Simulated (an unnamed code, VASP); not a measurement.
# How long does r²SCAN take for CrAl3N4?

The system is a crystal of composition CrAl3N4. A relaxation of cell and atoms at the r²SCAN level (8 atoms, 4×6×4 k mesh) needed 4.2 min in the unnamed code, on 2 threads of an Arm Neoverse V2.

Starting cell: 8 atoms, space group Pm, edges of 5.109, 3.169 and 5.486 Å, angles of 90°, 11.10 Å³ per atom. Relaxation of cell and atoms, computed with the unnamed code. Further output: populations. Settings: plane waves to 500 eV with PAW; a 4×6×4 k mesh; spin-polarised. r²SCAN took 4.2 min on 2 threads of an Arm Neoverse V2. Result: relaxed volume 10.68 Å³/atom, no gap, net moment 3.00 μB.

Another cell: 8 atoms, space group Pm, edges of 4.974, 3.130 and 5.472 Å, angles of 90°, 90.2° and 90°, 10.65 Å³ per atom. Single point with forces, stress and populations, run with VASP 6.6.1. Settings: plane waves to 600 eV with PAW (Al, Cr_pv, N); an 8×12×8 k mesh; spin-polarised; PBEsol. Result: no gap, pressure −0.1 GPa, largest force 0.032 eV/Å, net moment 3.00 μB.

The r²SCAN run was launched with `dft run input.yaml --threads 2 --pin off --max-ram 5120MiB --backend cpu --events-out ev --progress --plain --runs-dir out`.

Each time is the wall time of a single run on a host shared with other jobs, which makes it rough. The times of the unnamed code are those of a development build of December 2026. With spin, its times can include a search for a lower state. Some runs may not have reached the lowest state. The results hold for the settings shown, and need not be converged.
